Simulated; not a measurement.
# What PBE and r²SCAN cost for Ca3PbO

The system is a crystal of composition Ca3PbO. A run at the r²SCAN level (5 atoms, 6×6×6 k mesh) took 92 s, on 1 thread of an Arm Neoverse N1.

Cell: 5 atoms, space group R3m, edges of 6.145 Å, angles of 89.2°, 46.39 Å³ per atom. Single points with forces and stress, run with an electronic-structure code. Settings: a 6×6×6 k mesh; no spin polarisation. Each one ran with 1 thread of an Arm Neoverse N1.

| Method | Basis | Gap (eV) | Pressure (GPa) | Largest force (eV/Å) | Wall time | Notes |
| --- | --- | --- | --- | --- | --- | --- |
| PBE | PAW, 420 eV | none | 0.0 | 0.003 | 5.3 min | also bands on a path, DOS, Bader charges, populations and fields on a grid |
| r²SCAN | PAW, 500 eV | none | −0.4 | 0.045 | 92 s |  |

No ratio is drawn from the two times, since the runs differ in settings.

The r²SCAN run was launched with `dft run input.yaml --threads 1 --pin off --max-ram 2560MiB --backend cpu --events-out ev --progress --plain --runs-dir out`.

Times are wall-clock times, each measured once on a host shared with other jobs, which makes it rough. The times of the program are those of a development build of December 2026. The results hold for the settings shown, and need not be converged.
